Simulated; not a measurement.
The cost of calculations on B32As31F

The system is a supercell of composition B32As31F with a charge of +2 per cell. A run at the HSE06 level (64 atoms, 1×1×1 shifted k mesh) needed 17 s, on one NVIDIA GB200 GPU and 8 threads of an Arm Neoverse V2. Every run below took under a minute.

Cell: 64 atoms, edges of 9.536 Å, angles of 90°, 13.55 Å³ per atom. Single point with forces, populations and analysis of states, computed with an electronic-structure code. Settings: plane waves to 420 eV with PAW; a 1×1×1 shifted k mesh; no spin polarisation; symmetry off. HSE06 took 17 s on one NVIDIA GB200 GPU and 8 threads of an Arm Neoverse V2. Result: gap 1.25 eV, largest force 0.113 eV/Å.

Starting cell: 64 atoms, edges of 9.536 Å, angles of 90°, 13.55 Å³ per atom. Its atoms' positions may differ from those above. Relaxation of the atoms, computed with an electronic-structure code. Further output: populations. Settings: plane waves to 420 eV with PAW; a 1×1×1 shifted k mesh; no spin polarisation; symmetry off. PBEsol took 8.5 s on one NVIDIA GB200 GPU and 8 threads of an Arm Neoverse V2. Result: gap 0.47 eV.

The HSE06 run was launched with:
    dft run in.yaml --threads 8 --pin off --max-ram 118750MiB --runs-dir r --events-out ev --progress --plain --backend cuda --devices 0, --max-vram 170GiB

Each time is the wall time of a single run on a shared host, where other jobs can slow it. Other jobs may have used the GPU too. The program was a development build of December 2026, and later builds may differ in speed. Gaps lie between the cell's highest filled and lowest empty level on the k mesh. Results belong to these settings; their convergence is not shown here.
